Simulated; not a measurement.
What LDA and CCSD(T) cost for CH6FNOSn

CH6FNOSn (SMILES [CH3][Sn]([NH2])([OH])[F]) has 11 atoms, and is taken here as neutral and with spin multiplicity 1. A run at the CCSD(T)/def2-TZVPP level (258 basis functions) took 2.9 min, on 4 threads of an Intel Xeon Platinum 8488C (Sapphire Rapids). Every run below took under five minutes.

Neighbour distances include: Sn–F 1.94 Å, Sn–O 1.95 Å, Sn–N 2.00 Å, Sn–C 2.11 Å. Single points, run with an electronic-structure code. Settings: core potential. Hardware for each run: 4 threads of an Intel Xeon Platinum 8488C (Sapphire Rapids).

Method        Basis                       Energy (hartree)  Correlation energy (hartree)  HOMO–LUMO gap (eV)  Dipole (D)  Wall time  Notes
LDA           def2-TZVPP (258 functions)  −483.67721        –                             4.64                –           0.95 s
BLYP-D4       def2-TZVPP (258 functions)  −485.93264        –                             4.59                –           1.4 s
B97M-V        def2-TZVPP (258 functions)  −485.96497        –                             5.30                –           4.8 s
r²SCAN-D4     def2-TZVPP (258 functions)  −485.98290        –                             5.39                1.76        2.6 s      also forces
CAM-B3LYP-D4  def2-TZVPP (258 functions)  −485.93095        –                             9.53                –           2.6 s
HSE06-D4      def2-TZVPP (258 functions)  −485.73796        –                             6.38                –           2.5 s
PBE0-D4       def2-TZVPP (258 functions)  −485.75283        –                             7.16                –           2.1 s
B2PLYP        def2-TZVPP (258 functions)  −485.64322        –                             –                   –           4.4 s      8 frozen orbitals
MP2           def2-QZVPP (490 functions)  −485.17333        −1.50319                      –                   –           16 s       8 frozen orbitals
RPA@PBE       def2-TZVPP (258 functions)  −485.42381        −1.84155                      –                   –           5.5 s      8 frozen orbitals
CCSD(T)       def2-TZVPP (258 functions)  −484.92533        −1.27162                      –                   –           2.9 min    8 frozen orbitals

With matching settings and hardware, B2PLYP/def2-TZVPP took about 3.0 times as long as BLYP-D4/def2-TZVPP, RPA@PBE/def2-TZVPP about 3.8 times and CCSD(T)/def2-TZVPP about 120 times. No ratio to BLYP-D4/def2-TZVPP is drawn for r²SCAN-D4/def2-TZVPP or MP2/def2-QZVPP, since the runs differ in settings.

The CCSD(T)/def2-TZVPP run was launched with:
    dft run in.yaml --threads 4 --pin off --events-out ev --progress --plain --max-ram 10444MiB

Times are wall-clock times, each measured once on a shared host, where other jobs can slow it. The times of the program are those of a development build of December 2026. Unless noted, its times include a search for a lower state from other starts. Results belong to these settings; their convergence is not shown here.
